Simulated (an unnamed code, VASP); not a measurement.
# What PBE and HSE06 cost for Ga3AlN4

The system is a crystal of composition Ga3AlN4. A run at the HSE06 level (8 atoms, 4×4×4 k mesh) took 57 s in the unnamed code, on one NVIDIA H100 GPU and 2 threads of an AMD EPYC 7R13 (Zen 3).

Cell: 8 atoms, space group Amm2, edges of 3.159, 5.468 and 5.468 Å, angles of 70.6°, 90° and 90°, 11.13 Å³ per atom. Single points with forces, stress and bands on a path, computed with the unnamed code. Settings: no spin polarisation.
- PBE (plane waves to 420 eV with PAW; 8×6×6 mesh): 14 s on 2 threads of an AMD EPYC 7R13 (Zen 3); gap 2.24 eV, pressure 5.8 GPa, largest force 0.088 eV/Å
- r²SCAN (plane waves to 500 eV with PAW; 8×6×6 mesh): 18 s on 2 threads of an AMD EPYC 7R13 (Zen 3); gap 2.69 eV, pressure 0.0 GPa, largest force 0.001 eV/Å
- HSE06 (plane waves to 420 eV with PAW; 4×4×4 mesh; also fields on a grid): 57 s on one NVIDIA H100 GPU and 2 threads of an AMD EPYC 7R13 (Zen 3); gap 3.52 eV, pressure −0.2 GPa, largest force 0.040 eV/Å
- PBE0 (plane waves to 420 eV with PAW; 4×4×4 mesh): 36 s on one NVIDIA H100 GPU and 2 threads of an AMD EPYC 7R13 (Zen 3); gap 4.23 eV, pressure −0.3 GPa, largest force 0.041 eV/Å

No ratio to PBE is drawn for r²SCAN, HSE06 or PBE0, since the runs differ in hardware or settings.

Starting cell: 8 atoms, space group Amm2, edges of 3.191, 5.524 and 5.524 Å, angles of 70.6°, 90° and 90°, 11.48 Å³ per atom. Relaxation of cell and atoms, computed with VASP 6.6.1. Settings: plane waves to 660 eV with PAW (Al, Ga_d, N); an 8×4×4 k mesh; no spin polarisation; r²SCAN. Result: relaxed volume 11.17 Å³/atom, gap 2.66 eV.

r²SCAN includes a first relaxation with PBE.

Each step of the r²SCAN (VASP) run was launched with `mpirun -np 1 vasp_std > vasp.out`.

Each time is the wall time of a single run on a shared host, where other jobs can slow it. Other jobs may have used the GPU too. The times of the unnamed code are those of a development build of December 2026. Gaps are read on the k mesh, which can miss the band edges. Results belong to these settings; their convergence is not shown here.
